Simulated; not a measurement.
# Timings for Ga4AsN3: PBE, HSE06 and more

The system is a crystal of composition Ga4AsN3. A run at the HSE06 level (8 atoms, 6×6×2 k mesh) needed 1.8 min, on 4 threads of an Intel Xeon Platinum 8488C (Sapphire Rapids). Every run below took under five minutes.

Cell: 8 atoms, space group P3m1, edges of 3.363, 3.363 and 11.253 Å, angles of 90°, 90° and 120°, 13.78 Å³ per atom. Single points with forces, stress and bands on a path, computed with an electronic-structure code. Settings: no spin polarisation. Each one ran with 4 threads of an Intel Xeon Platinum 8488C (Sapphire Rapids).

| Method | Basis | k mesh | Gap (eV) | Pressure (GPa) | Largest force (eV/Å) | Wall time | Notes |
| --- | --- | --- | --- | --- | --- | --- | --- |
| PBE | PAW, 420 eV | 12×12×2 | none | 5.0 | 0.423 | 7.9 s |  |
| r²SCAN | PAW, 500 eV | 12×12×2 | none | 0.0 | 0.003 | 11 s |  |
| HSE06 | PAW, 420 eV | 6×6×2 | none | 0.0 | 0.041 | 1.8 min | also fields on a grid |

No ratio to PBE is drawn for r²SCAN or HSE06, since the runs differ in settings.

Starting cell: 8 atoms, space group P3m1, edges of 3.393, 3.393 and 11.470 Å, angles of 90°, 90° and 120°, 14.29 Å³ per atom. Relaxation of cell and atoms, run with an electronic-structure code. Settings: plane waves to 500 eV with PAW; a 12×12×2 k mesh; no spin polarisation. r²SCAN took 84 s on 4 threads of an Arm Neoverse V2. Result: relaxed volume 13.78 Å³/atom, no gap.

The HSE06 run was launched with `dft run input.yaml --threads 4 --pin off --max-ram 6451MiB --backend cpu --events-out ev --progress --plain --runs-dir out`.

Each time is the wall time of a single run on a shared host, where other jobs can slow it. The times of the program are those of a development build of December 2026. The results hold for the settings shown, and need not be converged.
